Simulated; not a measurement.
# The cost of calculations on C8H6O

C8H6O (SMILES C#Cc1ccc(C=C)o1) has 15 atoms, and is taken here as neutral and with spin multiplicity 1. A run at the CCSD(T)/def2-SVP level (156 basis functions) needed 59 s, on 2 threads of an Intel Xeon Platinum 8488C (Sapphire Rapids). Every run below took under a minute.

Neighbour distances: C–O 1.35 to 1.36 Å, C–C 1.21 to 1.44 Å, C–H 1.07 to 1.09 Å. Single points, run with an electronic-structure code. Each run used 2 threads of an Intel Xeon Platinum 8488C (Sapphire Rapids).

| Method | Basis | Energy (hartree) | Correlation energy (hartree) | Wall time | Notes |
| --- | --- | --- | --- | --- | --- |
| MP2 | def2-TZVPP (363 functions) | −382.80469 | −1.47348 | 19 s | 9 frozen orbitals |
| CCSD(T) | def2-SVP (156 functions) | −382.21299 | −1.30956 | 59 s | 9 frozen orbitals |

No cost ratio is given, since the runs differ in settings.

Another geometry was used too. Neighbour distances: C–O 1.35 Å, C–C 1.20 to 1.44 Å, C–H 1.05 to 1.08 Å. Single point, run with an electronic-structure code. Settings: def2-SVP (156 functions); no search from other starts. r²SCAN-D4 took 2.5 s on 2 threads of an Intel Xeon Platinum 8488C (Sapphire Rapids). Result: energy −383.07275 hartree, HOMO–LUMO gap 3.24 eV.

The CCSD(T)/def2-SVP run was launched with `dft run input.yaml --threads 2 --pin off --max-ram 5220MiB --events-out events.jsonl --progress --plain --runs-dir runs`.

Times are wall-clock times, each measured once on a shared host, where other jobs can slow it. The program was a development build of December 2026, and later builds may differ in speed. Unless noted, its times include a search for a lower state from other starts. The results hold for the settings shown, and need not be converged.
